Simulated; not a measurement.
# The cost of calculations on SiPH4O2

SiPH4O2 has 8 atoms, and is taken here as neutral and with spin multiplicity 2. A run at the MP2/def2-SVP level (84 basis functions) took 17 s, on 1 thread of an Arm Neoverse V1. Every run below took under a minute.

Neighbour distances: P–O 1.68 Å, Si–O 1.66 to 1.67 Å, P–H 1.43 to 1.44 Å, Si–H 1.48 to 1.50 Å. Single points, run with an electronic-structure code. Settings: def2-SVP (84 functions); unrestricted. Each run used 1 thread of an Arm Neoverse V1.

| Method | Energy (hartree) | Correlation energy (hartree) | Wall time | Notes |
| --- | --- | --- | --- | --- |
| PBE | −782.89044 | – | 7.5 s |  |
| HF | −781.43070 | – | 8.7 s |  |
| B3LYP | −783.40594 | – | 8.7 s |  |
| ωB97M-V | −783.27223 | – | 44 s |  |
| MP2 | −781.96427 | −0.53357 | 17 s | 12 frozen orbitals |

No ratio to PBE is drawn for B3LYP, ωB97M-V or MP2, because of searches for a lower state.

The MP2 run was launched with `dft run in.yaml --threads 1 --pin off --max-ram 3480MiB --events-out events.jsonl --progress --plain --runs-dir runs`.

Each time is the wall time of a single run on a host shared with other jobs, which makes it rough. The times of the program are those of a development build of December 2026. Unless noted, its times include a search for a lower state from other starts. The results hold for the settings shown, and need not be converged.
